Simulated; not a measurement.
# How long does HSE06 take for Al2SiO5?

The system is a crystal of composition Al2SiO5. A run at the HSE06 level (16 atoms, 4×4×2 k mesh) needed 55 s, on one NVIDIA H100 GPU and 2 threads of an AMD EPYC 7R13 (Zen 3). Every run below took under a minute.

Cell: 16 atoms, space group C2/c, edges of 5.247, 5.247 and 6.626 Å, angles of 109.6°, 109.6° and 52.8°, 8.43 Å³ per atom. Single points with forces, stress and bands on a path, run with an electronic-structure code. Settings: no spin polarisation. Each run used one NVIDIA H100 GPU and 2 threads of an AMD EPYC 7R13 (Zen 3).

| Method | Basis | k mesh | Gap (eV) | Pressure (GPa) | Largest force (eV/Å) | Wall time | Notes |
| --- | --- | --- | --- | --- | --- | --- | --- |
| PBE | PAW, 420 eV | 6×6×4 | 6.00 | 8.1 | 0.151 | 2.9 s |  |
| r²SCAN | PAW, 500 eV | 6×6×4 | 6.90 | 0.0 | 0.001 | 10 s |  |
| HSE06 | PAW, 420 eV | 4×4×2 | 7.94 | −1.3 | 0.087 | 55 s | also fields on a grid |
| PBE0 | PAW, 420 eV | 4×4×2 | 8.69 | −1.3 | 0.085 | 47 s | also fields on a grid |

No ratio to PBE is drawn for r²SCAN, HSE06 or PBE0, since the runs differ in settings.

Starting cell: 16 atoms, space group C2/c, edges of 5.302, 5.302 and 6.700 Å, angles of 109.7°, 109.7° and 52.8°, 8.69 Å³ per atom. Relaxations of cell and atoms, computed with an electronic-structure code. Settings: a 6×6×4 k mesh; no spin polarisation.

| Method | Basis | Relaxed volume (Å³/atom) | Gap (eV) | Wall time | Hardware | Notes |
| --- | --- | --- | --- | --- | --- | --- |
| PBE | PAW (an earlier set), 420 eV | 8.69 | 5.58 | 27 s | 8 threads, Intel Xeon Platinum 8259CL (Cascade Lake) | also fields on a grid |
| r²SCAN | PAW (an earlier set), 500 eV | 8.41 | 6.92 | 26 s | 8 threads, Arm Neoverse V1 |  |

No ratio is drawn from the two times, since the runs differ in hardware and settings.

The r²SCAN (relaxation) run was launched with `dft run input.yaml --threads 8 --pin off --max-ram 22528MiB --backend cpu --events-out ev --progress --plain --runs-dir out`.

Each time is the wall time of a single run on a shared host, where other jobs can slow it. Other jobs may have used the GPU too. The times of the program are those of a development build of December 2026. Gaps are read on the k mesh, which can miss the band edges. The results hold for the settings shown, and need not be converged.
